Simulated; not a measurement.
# The cost of calculations on AlSiH5OF2

AlSiH5OF2 has 10 atoms, and is taken here as neutral and with spin multiplicity 1. A geometry optimisation at the r²SCAN-D4/def2-SVP level (103 basis functions) took 29 s, on 4 threads of an Arm Neoverse V2.

Neighbour distances at the start include: Al–F 1.65 Å, Si–O 1.66 Å, Al–O 1.74 Å, Si–H 1.49 to 1.50 Å. No bond of normal length joins AlSiH3OF2 and H2, which come within 2.22 Å. Geometry optimisation, computed with an electronic-structure code. Settings: def2-SVP (103 functions). r²SCAN-D4 took 29 s on 4 threads of an Arm Neoverse V2. Result: energy −809.49347 hartree, dipole 1.85 D.

Neighbour distances at the start include: Al–F 1.67 to 1.68 Å, Si–O 1.67 Å, Al–O 1.69 Å, Si–H 1.50 to 1.51 Å. No bond of normal length joins AlSiH3OF2 and H2, which come within 2.13 Å. Geometry optimisation, run with an electronic-structure code. Settings: def2-SVP (103 functions). PBE-D4 took 38 s on 2 threads of an Arm Neoverse V1. Result: energy −809.09408 hartree, dipole 1.74 D.

The r²SCAN-D4 run was launched with `dft run input.yaml --threads 4 --pin off --max-ram 5120MiB --backend cpu --events-out ev --progress --plain --runs-dir out`.

Each time is the wall time of a single run on a shared host, where other jobs can slow it. The program was a development build of December 2026, and later builds may differ in speed. Unless noted, its times include a search for a lower state from other starts. Results belong to these settings; their convergence is not shown here.
